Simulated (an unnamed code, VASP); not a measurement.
# Mg2SiSe4 at 2 levels of theory: results, times and hardware

The system is a crystal of composition Mg2SiSe4. A relaxation of cell and atoms at the r²SCAN+rVV10 level (7 atoms, 6×6×6 k mesh) finished in 87 s in the unnamed code, on 4 threads of an Arm Neoverse V2.

Starting cell: 7 atoms, space group I-4, edges of 6.827 Å, angles of 131.6°, 131.6° and 70.9°, 24.91 Å³ per atom. Relaxation of cell and atoms, run with the unnamed code. Settings: plane waves to 500 eV with PAW; a 6×6×6 k mesh; no spin polarisation. r²SCAN+rVV10 took 87 s on 4 threads of an Arm Neoverse V2. Result: relaxed volume 25.16 Å³/atom, gap 2.78 eV.

The cell is the same as at the start above. Single point with forces, stress and fields on a grid, computed with VASP 6.6.1. Settings: plane waves to 600 eV with PAW (Mg, Se, Si); a 6×6×6 k mesh; no spin polarisation; PBEsol. Result: gap 2.16 eV, pressure 0.1 GPa, largest force 0.027 eV/Å.

The r²SCAN+rVV10 run was launched with `dft run input.yaml --threads 4 --pin off --max-ram 4608MiB --backend cpu --events-out ev --progress --plain --runs-dir out`.

Times are wall-clock times, each measured once on a shared host, where other jobs can slow it. The times of the unnamed code are those of a development build of December 2026. Gaps are read on the k mesh, which can miss the band edges. The results hold for the settings shown, and need not be converged.
